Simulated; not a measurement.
Timings for C2H6FPS: LDA, CCSD(T) and more

C2H6FPS (SMILES CC(F)SP) has 11 atoms, and is taken here as neutral and with spin multiplicity 1. A run at the CCSD(T)/def2-TZVPP level (261 basis functions) finished in 3.1 min, on 4 threads of an Arm Neoverse V2. Every run below took under five minutes.

Neighbour distances include: P–S 2.10 Å, C–S 1.82 Å, C–F 1.38 Å, C–C 1.50 Å. Single points, run with an electronic-structure code. Hardware for each run: 4 threads of an Arm Neoverse V2.

Method     Basis                       Energy (hartree)  Correlation energy (hartree)  HOMO–LUMO gap (eV)  Dipole (D)  Wall time  Notes
LDA        def2-TZVPP (261 functions)  −915.29538        –                             4.88                –           1.4 s
revPBE-D4  def2-TZVPP (261 functions)  −919.14581        –                             5.03                –           2.2 s
B97M-V     def2-TZVPP (261 functions)  −919.08973        –                             5.66                –           11 s
r²SCAN-D4  def2-TZVPP (261 functions)  −919.17125        –                             5.53                2.13        5.5 s      also forces
BHLYP-D4   def2-TZVPP (261 functions)  −919.22840        –                             9.27                –           3.5 s
HSE06-D4   def2-TZVPP (261 functions)  −918.83636        –                             6.38                –           3.7 s
PBE0-D4    def2-TZVPP (261 functions)  −918.86016        –                             7.16                –           3.4 s
PBE-QIDH   def2-TZVPP (261 functions)  −918.65598        –                             –                   –           6.0 s      13 frozen orbitals
MP2        def2-QZVPP (491 functions)  −918.06461        −1.00189                      –                   –           25 s       13 frozen orbitals
RPA@PBE    def2-TZVPP (261 functions)  −918.50193        −1.53451                      –                   –           6.0 s      13 frozen orbitals
CCSD(T)    def2-TZVPP (261 functions)  −918.05393        −1.02043                      –                   –           3.1 min    13 frozen orbitals

At the same numerical settings on the same kind of machine, PBE-QIDH/def2-TZVPP took about 4.3 times as long as LDA/def2-TZVPP, RPA@PBE/def2-TZVPP about 4.3 times and CCSD(T)/def2-TZVPP about 130 times. No ratio to LDA/def2-TZVPP is drawn for r²SCAN-D4/def2-TZVPP or MP2/def2-QZVPP, since the runs differ in settings.

The CCSD(T)/def2-TZVPP run was launched with:
    dft run in.yaml --threads 4 --pin off --events-out ev --progress --plain --max-ram 10444MiB

Times are wall-clock times, each measured once on a host shared with other jobs, which makes it rough. The times of the program are those of a development build of December 2026. Unless noted, its times include a search for a lower state from other starts. The results hold for the settings shown, and need not be converged.
